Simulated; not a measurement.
# SnC30 at 3 levels of theory: results, times and hardware

The system is a supercell of composition SnC30. A run at the HSE06 level (31 atoms, 1×1×1 shifted k mesh) finished in 26 s, on 8 threads of an Intel Xeon Platinum 8259CL (Cascade Lake), building on an earlier run. Every run below took under a minute.

Cell: 31 atoms, edges of 6.186 Å, angles of 109.5°, 5.88 Å³ per atom. Single points with forces, run with an electronic-structure code. Settings: a 1×1×1 shifted k mesh; spin-polarised; total moment held. Each one ran with 8 threads of an Intel Xeon Platinum 8259CL (Cascade Lake).
- PBE (plane waves to 550 eV with PAW (an earlier set)): 3.2 s; gap 0.57 eV, largest force 0.007 eV/Å, net moment 2.00 μB
- r²SCAN (plane waves to 500 eV with PAW (an earlier set)): 6.0 s; gap 0.89 eV, largest force 0.188 eV/Å, net moment 2.00 μB
- HSE06 (plane waves to 420 eV with PAW (an earlier set); started from an earlier run; also populations, field gradients and analysis of states): 26 s; largest force 0.116 eV/Å

No ratio to PBE is drawn for r²SCAN or HSE06, since the runs differ in settings. At one k point in this cell, the results of HSE06 may be off.

The HSE06 run was launched with `dft run input.yaml --threads 8 --pin off --max-ram 19783MiB --backend cpu --events-out ev --progress --plain --runs-dir out`.

Times are wall-clock times, each measured once on a host shared with other jobs, which makes it rough. The program was a development build of December 2026, and later builds may differ in speed. With spin, its times can include a search for a lower state. Gaps lie between the cell's highest filled and lowest empty level on the k mesh. The 1×1×1 mesh is coarse, and a denser one would cost more. Results belong to these settings; their convergence is not shown here.
